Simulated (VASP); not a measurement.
Timings for RhAg3: LDA and r²SCAN

The system is a crystal of composition RhAg3. A run at the r²SCAN level (4 atoms, 6×6×6 k mesh) needed 2.7 min in VASP, with 1 MPI rank on an Intel Xeon Platinum 8259CL (Cascade Lake).

Cell: 4 atoms, space group Fm-3m, edges of 4.593 Å, angles of 60°, 17.13 Å³ per atom. Single points, computed with VASP 6.6.1. Settings: plane waves to 520 eV with PAW (Ag, Rh_pv); a 6×6×6 k mesh; no spin polarisation. Each run used 1 MPI rank on an Intel Xeon Platinum 8259CL (Cascade Lake).

Method  Pressure (GPa)  Wall time  Notes
LDA     −13.1           43 s       also fields on a grid
r²SCAN  −4.7            2.7 min

No cost ratio is given, since the runs differ in settings. The time of r²SCAN includes a first step with PBE, which took 42 s.

Each step of the r²SCAN run was launched with:
    mpirun -np 1 vasp_std > vasp.out

Each time is the wall time of a single run on a shared host, where other jobs can slow it. The results hold for the settings shown, and need not be converged.
